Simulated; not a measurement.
# NaHCl: results and run times by method

NaHCl has 3 atoms, and is taken here as neutral and with spin multiplicity 2. A run at the PBE0-D4/def2-SVPD level (53 basis functions) finished in 2.9 s, on 1 thread of an Arm Neoverse V1. Every run below took under ten seconds.

Neighbour distances: Na–Cl 2.73 Å, Cl–H 1.11 Å, Na–H 1.62 Å. Single point with forces, computed with an electronic-structure code. Settings: def2-SVPD (53 functions); unrestricted. PBE0-D4 took 2.9 s on 1 thread of an Arm Neoverse V1. Result: energy −622.56672 hartree, dipole 0.78 D.

Another geometry was used too. Neighbour distances: Na–Cl 3.28 Å, Cl–H 1.06 Å, Na–H 2.22 Å. Single point with forces, run with an electronic-structure code. Settings: aug-cc-pVTZ (123 functions); unrestricted. HF took 1.9 s on 1 thread of an Arm Neoverse V2. Result: energy −621.91071 hartree, dipole 0.23 D.

The PBE0-D4/def2-SVPD run was launched with `dft run input.yaml --threads 1 --pin off --max-ram 2560MiB --backend cpu --events-out ev --progress --plain --runs-dir out`.

Times are wall-clock times, each measured once on a shared host, where other jobs can slow it. The times of the program are those of a development build of December 2026. Unless noted, its times include a search for a lower state from other starts. Results belong to these settings; their convergence is not shown here.
